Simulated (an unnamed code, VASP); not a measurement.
Mg12Zn4O16 at 3 levels of theory: results, times and hardware

The system is an interface cell of composition Mg12Zn4O16. A run at the HSE06 level (32 atoms, 4×4×1 k mesh) took 18 s in the unnamed code, on one NVIDIA GB300 GPU and 8 threads of an Arm Neoverse V2.

Cell: 32 atoms, edges of 2.980, 2.980 and 33.925 Å, angles of 90°. Single points with forces, populations and analysis of states, run with the unnamed code. Settings: a 4×4×1 k mesh; no spin polarisation. Hardware for each run: one NVIDIA GB300 GPU and 8 threads of an Arm Neoverse V2.

Method  Basis        Gap (eV)  Largest force (eV/Å)  Wall time
r²SCAN  PAW, 500 eV  2.37      0.046                 2.8 s
HSE06   PAW, 420 eV  3.55      0.072                 18 s

No ratio is drawn from the two times, since the runs differ in settings.

The cell is the same as above. Single points with forces, stress and fields on a grid, computed with VASP 6.6.1. Settings: no spin polarisation. Each one ran with 1 MPI rank on an AMD EPYC (Zen 5).

Method  Basis                    k mesh  Gap (eV)  Largest force (eV/Å)
PBEsol  PAW (Mg, O, Zn), 520 eV  6×6×1   1.68      0.044
r²SCAN  PAW (Mg, O, Zn), 580 eV  4×4×1   2.35      0.102

The HSE06 run was launched with:
    dft run in.yaml --threads 8 --pin off --max-ram 118750MiB --runs-dir r --events-out ev --progress --plain --backend cuda --devices 0,

Each time is the wall time of a single run on a shared host, where other jobs can slow it. Other jobs may have used the GPU too. The times of the unnamed code are those of a development build of December 2026. Gaps lie between the cell's highest filled and lowest empty level on the k mesh. The results hold for the settings shown, and need not be converged.
